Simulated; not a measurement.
# How long does CCSD(T) take for C2H5BN?

C2H5BN (SMILES B[N]C=C) has 9 atoms, and is taken here as neutral and with spin multiplicity 4, which need not be its ground state. A run at the CCSD(T)/def2-SVPD level (120 basis functions) finished in 4.9 min, on 1 thread of an Arm Neoverse V2. Every run below took under ten minutes.

Neighbour distances include: C–N 1.28 Å, B–N 1.34 Å, C–C 1.39 Å, C–H 1.08 to 1.09 Å. Single points, computed with an electronic-structure code. Settings: unrestricted. Each run used 1 thread of an Arm Neoverse V2.

| Method | Basis | Energy (hartree) | Correlation energy (hartree) | Wall time | Notes |
| --- | --- | --- | --- | --- | --- |
| BLYP | def2-SVPD (120 functions) | −158.40042 | – | 34 s |  |
| PBE | def2-SVPD (120 functions) | −158.25430 | – | 32 s |  |
| r²SCAN | def2-SVPD (120 functions) | −158.37367 | – | 50 s |  |
| HF | def2-SVPD (120 functions) | −157.45762 | – | 18 s |  |
| B3LYP | 6-31G* (70 functions) | −158.57381 | – | 30 s |  |
| PBE0 | def2-SVPD (120 functions) | −158.26761 | – | 38 s |  |
| MP2 | def2-SVPD (120 functions) | −157.91732 | −0.45970 | 20 s | 4 frozen orbitals |
| CCSD(T) | def2-SVPD (120 functions) | −158.00184 | −0.54422 | 4.9 min | 4 frozen orbitals |

No ratio to PBE/def2-SVPD is drawn for the higher levels, because of different settings or searches for a lower state. ⟨S²⟩ of the unrestricted determinant reaches 3.99, against 3.75 for a pure spin state. MP2/def2-SVPD gives 84 % of the correlation energy of CCSD(T)/def2-SVPD.

The CCSD(T)/def2-SVPD run was launched with `dft run molecule.yaml --threads 1 --pin off --max-ram 3480MiB --events-out events.jsonl --progress --plain --runs-dir runs`.

Times are wall-clock times, each measured once on a shared host, where other jobs can slow it. The times of the program are those of a development build of December 2026. Unless noted, its times include a search for a lower state from other starts. The results hold for the settings shown, and need not be converged.
